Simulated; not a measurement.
# What PBE and CCSD(T) cost for CrI2

CrI2 has 3 atoms, and is taken here as neutral and with spin multiplicity 5, which need not be its ground state. A run at the CCSD(T)/def2-SVP level (83 basis functions) needed 6.5 s, on 4 threads of an Arm Neoverse V2, building on an earlier run. Every run below took under a minute.

Neighbour distances: Cr–I 2.54 Å. Single points, computed with an electronic-structure code. Settings: unrestricted; no search from other starts. Hardware for each run: 4 threads of an Arm Neoverse V2.

| Method | Basis | Energy (hartree) | Correlation energy (hartree) | Wall time | Notes |
| --- | --- | --- | --- | --- | --- |
| PBE-D4 | def2-TZVP (145 functions) | −1639.74016 | – | 9.5 s | core potential; started from an earlier run |
| revPBE-D4 | def2-TZVP (145 functions) | −1639.98102 | – | 9.0 s | core potential; started from an earlier run |
| B97M-V | def2-TZVP (145 functions) | −1639.71029 | – | 52 s | core potential; started from an earlier run |
| r²SCAN-D4 | def2-TZVP (145 functions) | −1640.20615 | – | 31 s | core potential; started from an earlier run; also forces |
| HF | STO-3G (72 functions) | −14733.94682 | – | 6.0 s |  |
| PBE0-D4 | def2-TZVP (145 functions) | −1639.81011 | – | 20 s | core potential; started from an earlier run |
| PBE-QIDH | def2-TZVP (145 functions) | −1639.34606 | – | 22 s | 13 frozen orbitals; core potential; started from an earlier run |
| MP2 | def2-TZVP (145 functions) | −1638.09704 | −1.30111 | 4.9 s | 13 frozen orbitals; core potential; started from an earlier run |
| RPA@PBE | def2-TZVP (145 functions) | −1638.46804 | −1.78001 | 8.5 s | 13 frozen orbitals; core potential; started from an earlier run |
| CCSD(T) | def2-SVP (83 functions) | −1637.11352 | −0.47692 | 6.5 s | 13 frozen orbitals; core potential; started from an earlier run |

No ratio to PBE-D4/def2-TZVP is drawn for the higher levels, because of different settings or a start from an earlier run. ⟨S²⟩ of the unrestricted determinant reaches 6.23, against 6.00 for a pure spin state.

The CCSD(T)/def2-SVP run was launched with `dft run in.yaml --threads 4 --pin off --events-out ev --progress --plain --max-ram 3916MiB`.

Times are wall-clock times, each measured once on a host shared with other jobs, which makes it rough. The program was a development build of December 2026, and later builds may differ in speed. Results belong to these settings; their convergence is not shown here.
